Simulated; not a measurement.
# The cost of calculations on Al3Cl9

Al3Cl9 has 12 atoms, and is taken here with a charge of +1 and with spin multiplicity 2. A run at the PBE0-D4/def2-SVP level (216 basis functions) finished in 36 s, on 4 threads of an Arm Neoverse V2. Every run below took under a minute.

Neighbour distances: Al–Cl 2.09 to 2.30 Å. Single points, run with an electronic-structure code. Settings: def2-SVP (216 functions); unrestricted; no search from other starts. Each run used 4 threads of an Arm Neoverse V2.
- PBE-D4 (started from an earlier run): 33 s; energy −4865.81628 hartree
- revPBE-D4 (started from an earlier run): 30 s; energy −4867.01033 hartree
- PBE0-D4: 36 s; energy −4866.20751 hartree

No ratio to PBE-D4 is drawn for PBE0-D4, since the runs differ in settings.

The PBE0-D4 run was launched with `dft run in.yaml --threads 4 --pin off --events-out ev --progress --plain --max-ram 6963MiB`.

Each time is the wall time of a single run on a shared host, where other jobs can slow it. The times of the program are those of a development build of December 2026. The results hold for the settings shown, and need not be converged.
